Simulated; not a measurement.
# Timings for BSiNH4: PBE, CCSD(T) and more

BSiNH4 has 7 atoms, and is taken here with a charge of +1 and with spin multiplicity 2. A run at the CCSD(T)/def2-TZVPP level (160 basis functions) finished in 54 s, on 2 threads of an Arm Neoverse V1. Every run below took under a minute.

Neighbour distances include: Si–N 1.76 Å, B–Si 1.93 Å, B–N 1.38 Å, Si–H 1.49 Å. Single points, computed with an electronic-structure code. Settings: unrestricted. Each one ran with 2 threads of an Arm Neoverse V1.

| Method | Basis | Energy (hartree) | Correlation energy (hartree) | Wall time | Notes |
| --- | --- | --- | --- | --- | --- |
| PBE-D4 | def2-TZVPP (160 functions) | −370.93245 | – | 3.0 s |  |
| r²SCAN-D4 | def2-TZVPP (160 functions) | −371.11734 | – | 7.5 s |  |
| B3LYP-D4 | def2-TZVPP (160 functions) | −371.22288 | – | 4.3 s |  |
| PBE0-D4 | def2-TZVPP (160 functions) | −370.96859 | – | 3.7 s |  |
| ωB97M-V | def2-TZVPP (160 functions) | −371.12638 | – | 13 s |  |
| B2PLYP | def2-TZVPP (160 functions) | −370.99822 | – | 7.0 s | 7 frozen orbitals |
| MP2 | def2-QZVPP (304 functions) | −370.55303 | −0.41842 | 30 s | 7 frozen orbitals |
| CCSD(T) | def2-TZVPP (160 functions) | −370.56144 | −0.44004 | 54 s | 7 frozen orbitals |

No ratio to PBE-D4/def2-TZVPP is drawn for the higher levels, because of different settings or searches for a lower state.

The CCSD(T)/def2-TZVPP run was launched with `dft run in.yaml --threads 2 --pin off --events-out ev --progress --plain --max-ram 4352MiB`.

Times are wall-clock times, each measured once on a shared host, where other jobs can slow it. The program was a development build of December 2026, and later builds may differ in speed. Unless noted, its times include a search for a lower state from other starts. Results belong to these settings; their convergence is not shown here.
